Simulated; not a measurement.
# Timings for SnC30: PBE, PBE0 and more

The system is a supercell of composition SnC30 with a charge of −1 per cell. A run at the PBE0 level (31 atoms, 1×1×1 shifted k mesh) needed 3.4 min, on 8 threads of an Arm Neoverse V2, building on an earlier run. Every run below took under five minutes.

Cell: 31 atoms, edges of 6.186 Å, angles of 109.5°, 5.88 Å³ per atom. Single points with forces, computed with an electronic-structure code. Settings: a 1×1×1 shifted k mesh; spin-polarised; total moment held. Hardware for each run: 8 threads of an Intel Xeon Platinum 8259CL (Cascade Lake).

| Method | Basis | Gap (eV) | Largest force (eV/Å) | Net moment (μB) | Wall time |
| --- | --- | --- | --- | --- | --- |
| LDA | PAW (an earlier set), 420 eV | none | 0.139 | 1.00 | 3.6 s |
| PBE | PAW (an earlier set), 550 eV | none | 0.086 | 1.00 | 4.2 s |
| r²SCAN | PAW (an earlier set), 500 eV | none | 0.239 | 1.00 | 12 s |

No ratio to PBE is drawn for r²SCAN, since the runs differ in settings.

Cell: 31 atoms, edges of 6.186 Å, angles of 109.5°, 5.88 Å³ per atom. Its atoms' positions may differ from those above. Single point with forces, run with an electronic-structure code. Settings: plane waves to 420 eV with PAW (an earlier set); a 1×1×1 shifted k mesh; spin-polarised; total moment held; started from an earlier run. PBE0 took 3.4 min on 8 threads of an Arm Neoverse V2. Result: largest force 32.931 eV/Å.

At one k point in this cell, the results of PBE0 may be off. The forces show that the atoms are well away from equilibrium.

The PBE0 run was launched with `dft run input.yaml --threads 8 --pin off --max-ram 19783MiB --backend cpu --events-out ev --progress --plain --runs-dir out`.

Times are wall-clock times, each measured once on a host shared with other jobs, which makes it rough. The program was a development build of December 2026, and later builds may differ in speed. With spin, its times can include a search for a lower state. The 1×1×1 mesh is coarse, and a denser one would cost more. Results belong to these settings; their convergence is not shown here.
